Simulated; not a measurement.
# The cost of calculations on CH4FOSn

CH4FOSn (SMILES [CH3][Sn]([OH])[F]) has 8 atoms, and is taken here as neutral and with spin multiplicity 2. A run at the CCSD(T)/def2-TZVPP level (199 basis functions) needed 1.7 min, on 4 threads of an Intel Xeon 6975P-C (Granite Rapids). Every run below took under five minutes.

Neighbour distances include: Sn–F 1.94 Å, Sn–O 1.97 Å, Sn–C 2.17 Å, O–H 0.96 Å. Single points, run with an electronic-structure code. Settings: unrestricted; core potential. Each one ran with 4 threads of an Intel Xeon 6975P-C (Granite Rapids).

| Method | Basis | Energy (hartree) | Correlation energy (hartree) | Dipole (D) | Wall time | Notes |
| --- | --- | --- | --- | --- | --- | --- |
| BLYP-D4 | def2-TZVPP (199 functions) | −429.93638 | – | – | 1.4 s |  |
| revPBE-D4 | def2-TZVPP (199 functions) | −430.00588 | – | – | 1.3 s |  |
| B97M-V | def2-TZVPP (199 functions) | −429.95302 | – | – | 6.0 s |  |
| r²SCAN-D4 | def2-TZVPP (199 functions) | −429.99603 | – | 2.13 | 2.9 s | also forces |
| HSE06-D4 | def2-TZVPP (199 functions) | −429.78379 | – | – | 2.1 s |  |
| LC-ωPBE | def2-TZVPP (199 functions) | −429.92392 | – | – | 2.5 s |  |
| PBE0-D4 | def2-TZVPP (199 functions) | −429.79542 | – | – | 1.9 s |  |
| PBE-QIDH | def2-TZVPP (199 functions) | −429.56560 | – | – | 3.8 s | 7 frozen orbitals |
| MP2 | def2-QZVPP (373 functions) | −429.24444 | −1.24871 | – | 9.0 s | 7 frozen orbitals |
| RPA@PBE | def2-TZVPP (199 functions) | −429.39961 | −1.48473 | – | 4.5 s | 7 frozen orbitals |
| CCSD(T) | def2-TZVPP (199 functions) | −429.00288 | −1.02082 | – | 1.7 min | 7 frozen orbitals |

No ratio to BLYP-D4/def2-TZVPP is drawn for the higher levels, because of different settings or searches for a lower state.

The CCSD(T)/def2-TZVPP run was launched with `dft run in.yaml --threads 4 --pin off --events-out ev --progress --plain --max-ram 10444MiB`.

Each time is the wall time of a single run on a shared host, where other jobs can slow it. The times of the program are those of a development build of December 2026. Unless noted, its times include a search for a lower state from other starts. The results hold for the settings shown, and need not be converged.
